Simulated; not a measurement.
# What HF and r²SCAN cost for CHInOSi

CHInOSi (SMILES O=[Si]1[CH-][In+]1) has 5 atoms, and is taken here as neutral and with spin multiplicity 3, which need not be its ground state. A run at the r²SCAN-D4/def2-SVP level (77 basis functions) needed 5.1 s, on 1 thread of an Intel Xeon 6975P-C (Granite Rapids). Every run below took under a minute.

Neighbour distances include: In–Si 2.97 Å, In–C 2.36 Å, Si–O 1.52 Å, Si–C 1.89 Å. Single points, computed with an electronic-structure code. Settings: unrestricted. Each run used 1 thread of an Intel Xeon 6975P-C (Granite Rapids).

| Method | Basis | Energy (hartree) | Wall time | Notes |
| --- | --- | --- | --- | --- |
| r²SCAN-D4 | def2-SVP (77 functions) | −593.26586 | 5.1 s | no search from other starts; core potential |
| HF | STO-3G (47 functions) | −6080.10929 | 9.9 s |  |

No ratio is drawn from the two times, since the runs differ in settings. ⟨S²⟩ of the unrestricted determinant reaches 2.40, against 2.00 for a pure spin state.

The r²SCAN-D4/def2-SVP run was launched with `dft run input.yaml --threads 1 --pin off --max-ram 2610MiB --events-out events.jsonl --progress --plain --runs-dir runs`.

Times are wall-clock times, each measured once on a host shared with other jobs, which makes it rough. The times of the program are those of a development build of December 2026. Unless noted, its times include a search for a lower state from other starts. Results belong to these settings; their convergence is not shown here.
